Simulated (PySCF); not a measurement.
# How long does PBE0 take for C4H8OS?

C4H8OS (SMILES CC(=O)C(C)S) has 14 atoms, and is taken here as neutral and with spin multiplicity 1. An NMR calculation at the PBE0/pcSseg-1 level (149 basis functions) needed 12 s in PySCF, on 1 thread of an Arm Neoverse V2. Every run below took under a minute.

Neighbour distances include: C–S 1.83 Å, C–O 1.21 Å, C–C 1.51 to 1.52 Å, S–H 1.35 Å. NMR calculation, run with PySCF 2.14.0 (with in-house routines). Settings: pcSseg-1 (149 functions); density fitting. PBE0 took 12 s on 1 thread of an Arm Neoverse V2. Result: mean C shielding 109.0 ppm, mean H shielding 29.47 ppm, HOMO–LUMO gap 6.20 eV.

The geometry is the same as above. Single point, run with PySCF 2.14.0 (with in-house routines). Settings: ma-def2-TZVP (264 functions); density fitting. ωB97X-D3(BJ) took 18 s on 1 thread of an Arm Neoverse V2. Result: energy −630.87301 hartree, HOMO–LUMO gap 10.35 eV, dipole 3.47 D.

Times are wall-clock times, each measured once on a shared host, where other jobs can slow it. The results hold for the settings shown, and need not be converged.
